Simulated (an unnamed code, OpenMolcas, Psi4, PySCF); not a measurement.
# AlF3 at 20 levels of theory: results, times and hardware

AlF3 has 4 atoms, and is taken here as neutral and with spin multiplicity 1. A run at the CCSDT(Q)/cc-pV(T+d)Z level (129 basis functions) took 61 s in the unnamed code, on one NVIDIA H100 GPU and 5 threads of an AMD EPYC 7R13 (Zen 3).

Neighbour distances: Al–F 1.64 Å. Single points, computed with the unnamed code.

| Method | Basis | Energy (hartree) | Correlation energy (hartree) | HOMO–LUMO gap (eV) | Wall time | Hardware | Notes |
| --- | --- | --- | --- | --- | --- | --- | --- |
| PBE | cc-pV(Q+d)Z (229 functions) | −541.93327 | – | 7.11 | 7.0 s | 1 × NVIDIA H100 + 5 threads, AMD EPYC 7R13 (Zen 3) |  |
| B97M-V | cc-pV(Q+d)Z (229 functions) | −542.18266 | – | – | 5.0 s | 1 × NVIDIA H100 + 5 threads, AMD EPYC 7R13 (Zen 3) |  |
| r²SCAN | cc-pV(Q+d)Z (229 functions) | −542.20840 | – | – | 4.5 s | 1 × NVIDIA H100 + 5 threads, AMD EPYC 7R13 (Zen 3) |  |
| HF | cc-pV(Q+d)Z (229 functions) | −540.63422 | – | – | 4.6 s | 1 thread, AMD EPYC 7R13 (Zen 3) | unrestricted |
| B3LYP | cc-pV(Q+d)Z (229 functions) | −542.37852 | – | – | 12 s | 1 × NVIDIA H100 + 5 threads, AMD EPYC 7R13 (Zen 3) |  |
| PBE0 | cc-pV(Q+d)Z (229 functions) | −541.95129 | – | 10.07 | 6.5 s | 1 × NVIDIA H100 + 5 threads, AMD EPYC 7R13 (Zen 3) |  |
| ωB97M-V | cc-pV(Q+d)Z (229 functions) | −542.27282 | – | 14.11 | 6.5 s | 1 × NVIDIA H100 + 5 threads, AMD EPYC 7R13 (Zen 3) |  |
| B2PLYP | cc-pV(Q+d)Z (229 functions) | −542.11694 | – | – | 6.5 s | 1 × NVIDIA H100 + 5 threads, AMD EPYC 7R13 (Zen 3) | 8 frozen orbitals |
| RPA@PBE | cc-pV(Q+d)Z (229 functions) | −541.94673 | −1.36388 | – | 6.0 s | 1 × NVIDIA H100 + 5 threads, AMD EPYC 7R13 (Zen 3) | 8 frozen orbitals |
| CCSD(T) | cc-pV(Q+d)Z (229 functions) | −541.56282 | −0.92859 | – | 4.0 s | 1 × NVIDIA H100 + 5 threads, AMD EPYC 7R13 (Zen 3) | 8 frozen orbitals |
| BCCD(T) | cc-pV(Q+d)Z (229 functions) | −541.56310 | −0.92887 | – | 3.8 s | 1 × NVIDIA H100 + 5 threads, AMD EPYC 7R13 (Zen 3) | 8 frozen orbitals |
| CCSDT(Q) | cc-pV(T+d)Z (129 functions) | −541.45175 | −0.85239 | – | 61 s | 1 × NVIDIA H100 + 5 threads, AMD EPYC 7R13 (Zen 3) | 8 frozen orbitals |
| CCSDTQ | 6-31G (40 functions) | −540.74977 | −0.40820 | – | 28 s | 1 × NVIDIA H100 + 5 threads, AMD EPYC 7R13 (Zen 3) | 8 frozen orbitals |
| full CI | STO-3G (24 functions) | −533.33791 | – | – | 3.4 s | 1 thread, AMD EPYC 7R13 (Zen 3) | 8 frozen orbitals |

No ratio to PBE/cc-pV(Q+d)Z is drawn for the higher levels, because of different hardware or settings or a GPU on a shared host.

Another geometry was used too. Neighbour distances: Al–F 1.63 Å. Single points, computed with Psi4 1.11. Settings: 6-311+G** (96 functions). Each run used 1 thread of an Intel Xeon at 2.5 GHz (Skylake/Cascade Lake).

| Method | Energy (hartree) | Correlation energy (hartree) | HOMO–LUMO gap (eV) | Notes |
| --- | --- | --- | --- | --- |
| PBE | −541.85615 | – | 7.15 |  |
| r²SCAN | −542.13073 | – | 8.18 |  |
| HF | −540.55331 | – | 17.97 | also forces |
| ωB97M-V | −542.19809 | – | 13.99 |  |
| DSD-PBEP86 | −541.56342 | – | – | 8 frozen orbitals; density fitting for correlation |
| MP2 | −541.23930 | −0.68599 | – | 8 frozen orbitals |
| MP3 | −541.22068 | −0.66737 | – | 8 frozen orbitals |
| CCSD(T) | −541.25097 | −0.69765 | – | 8 frozen orbitals |

MP2 gives 98 % of the correlation energy of CCSD(T).

Neighbour distances: Al–F 1.64 Å. Single points, run with PySCF 2.14.0 (with in-house routines). Settings: def2-TZVP (130 functions); density fitting. Hardware for each run: 1 thread of an Arm Neoverse N1.

| Method | Energy (hartree) | HOMO–LUMO gap (eV) |
| --- | --- | --- |
| PBE-D3(BJ) | −541.91395 | 7.13 |
| r²SCAN-D3(BJ) | −542.18903 | 8.16 |
| HF | −540.61656 | 18.55 |
| HSE06 | −541.97621 | 9.32 |

Neighbour distances: Al–F 1.63 Å. Single points, run with OpenMolcas 26.06. Settings: 6-311+G** (96 functions). Each run used 1 thread of an Intel Xeon 6975P-C (Granite Rapids).

| Method | Energy (hartree) | Correlation energy (hartree) | HOMO–LUMO gap (eV) | Notes |
| --- | --- | --- | --- | --- |
| PBE | −541.85615 | – | 7.15 | also forces |
| r²SCAN | −542.13076 | – | 8.18 | also forces |
| HF | −540.55331 | – | 17.97 | also forces |
| PBE0 | −541.87328 | – | 10.09 | also forces |
| B2PLYP | −541.97242 | – | – | 8 frozen orbitals |
| MP2 | −541.23930 | −0.68599 | – | 8 frozen orbitals |
| CCSD(T) | −541.25097 | −0.69765 | – | 8 frozen orbitals; Cholesky decomposition |

The CCSDT(Q)/cc-pV(T+d)Z run was launched with `dft run in.yaml --threads 5 --pin off --events-out ev --progress --plain --max-ram 130560MiB --backend cuda --devices 0, --max-vram 75GiB`.

Each time is the wall time of a single run on a shared host, where other jobs can slow it. The unnamed code was a development build of December 2026, and later builds may differ in speed. Unless noted, its times include a search for a lower state from other starts. Results belong to these settings; their convergence is not shown here.
